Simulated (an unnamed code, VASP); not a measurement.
# How long does r²SCAN take for Mn2Al3?

The system is a crystal of composition Mn2Al3. A relaxation of cell and atoms at the r²SCAN level (5 atoms, 6×6×4 k mesh) needed 19 min in VASP, with 1 MPI rank on an Intel Xeon 6975P-C (Granite Rapids).

Starting cell: 5 atoms, space group P-3m1, edges of 4.163, 4.163 and 5.064 Å, angles of 90°, 90° and 120°, 15.20 Å³ per atom. Relaxation of cell and atoms, computed with VASP 6.6.1. Further output: populations. Settings: plane waves to 550 eV with PAW (Al, Mn_pv); a 6×6×4 k mesh; spin-polarised. r²SCAN took 19 min with 1 MPI rank on an Intel Xeon 6975P-C (Granite Rapids). Result: relaxed volume 15.69 Å³/atom, no gap, net moment 6.00 μB.

The time of r²SCAN includes a first relaxation with PBE, which took 4.4 min.

Starting cell: 5 atoms, space group P-3m1, edges of 4.133, 4.133 and 5.017 Å, angles of 90°, 90° and 120°, 14.85 Å³ per atom. Relaxation of cell and atoms, computed with the unnamed code. Further output: populations. Settings: plane waves to 420 eV with PAW; a 6×6×4 k mesh; spin-polarised; PBEsol. Result: relaxed volume 14.84 Å³/atom, no gap, net moment 4.66 μB.

Each step of the r²SCAN run was launched with `mpirun -np 1 vasp_std > vasp.out`.

Each time is the wall time of a single run on a host shared with other jobs, which makes it rough. Results belong to these settings; their convergence is not shown here.
